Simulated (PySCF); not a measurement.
# What WP04 and PBE0 cost for C5H9FS2

C5H9FS2 (SMILES CSC1CC1(F)SC) has 17 atoms, and is taken here as neutral and with spin multiplicity 1. A run at the PBE0/def2-SVP level (165 basis functions) needed 11 s in PySCF, on 1 thread of an Intel Xeon Platinum 8488C (Sapphire Rapids). Every run below took under a minute.

Neighbour distances: C–S 1.79 to 1.82 Å, C–F 1.36 Å, C–C 1.49 to 1.51 Å, C–H 1.08 to 1.09 Å. NMR calculation, computed with PySCF 2.14.0 (with in-house routines). Settings: pcSseg-1 (195 functions); density fitting; continuum solvent, chloroform. WP04 took 30 s on 1 thread of an Intel Xeon Platinum 8488C (Sapphire Rapids). Result: mean C shielding 132.5 ppm, mean H shielding 29.79 ppm, HOMO–LUMO gap 6.33 eV.

The geometry is the same as above. Single point, run with PySCF 2.14.0 (with in-house routines). Settings: def2-SVP (165 functions); density fitting; continuum solvent, chloroform. PBE0 took 11 s on 1 thread of an Intel Xeon Platinum 8488C (Sapphire Rapids). Result: energy −1091.06151 hartree, HOMO–LUMO gap 7.46 eV, dipole 2.79 D.

Each time is the wall time of a single run on a host shared with other jobs, which makes it rough. The results hold for the settings shown, and need not be converged.
